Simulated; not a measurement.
# Timings for NaAlSi2H3Br: PBE0, CCSD(T) and more

NaAlSi2H3Br has 8 atoms, and is taken here as neutral and with spin multiplicity 1. A run at the CCSD(T)/def2-SVP level (116 basis functions) finished in 14 s, on 2 threads of an Arm Neoverse V1. Every run below took under a minute.

Neighbour distances include: Al–Br 2.42 Å, Na–Br 2.83 Å, Si–Si 2.20 Å, Al–Si 2.40 to 2.82 Å. Single points, computed with an electronic-structure code. Each one ran with 2 threads of an Arm Neoverse V1.

| Method | Basis | Energy (hartree) | Correlation energy (hartree) | HOMO–LUMO gap (eV) | Dipole (D) | Wall time | Notes |
| --- | --- | --- | --- | --- | --- | --- | --- |
| PBE0 | def2-TZVPD (248 functions) | −3559.00180 | – | 3.96 | 5.31 | 19 s | also forces |
| MP2 | def2-TZVPP (248 functions) | −3556.64440 | −0.77256 | – | – | 11 s | 25 frozen orbitals |
| CCSD(T) | def2-SVP (116 functions) | −3555.77221 | −0.55889 | – | – | 14 s | 25 frozen orbitals |

No ratio to PBE0/def2-TZVPD is drawn for MP2/def2-TZVPP or CCSD(T)/def2-SVP, since the runs differ in settings.

The CCSD(T)/def2-SVP run was launched with `dft run input.yaml --threads 2 --pin off --max-ram 4350MiB --events-out events.jsonl --progress --plain --runs-dir runs`.

Each time is the wall time of a single run on a shared host, where other jobs can slow it. The times of the program are those of a development build of December 2026. Unless noted, its times include a search for a lower state from other starts. Results belong to these settings; their convergence is not shown here.
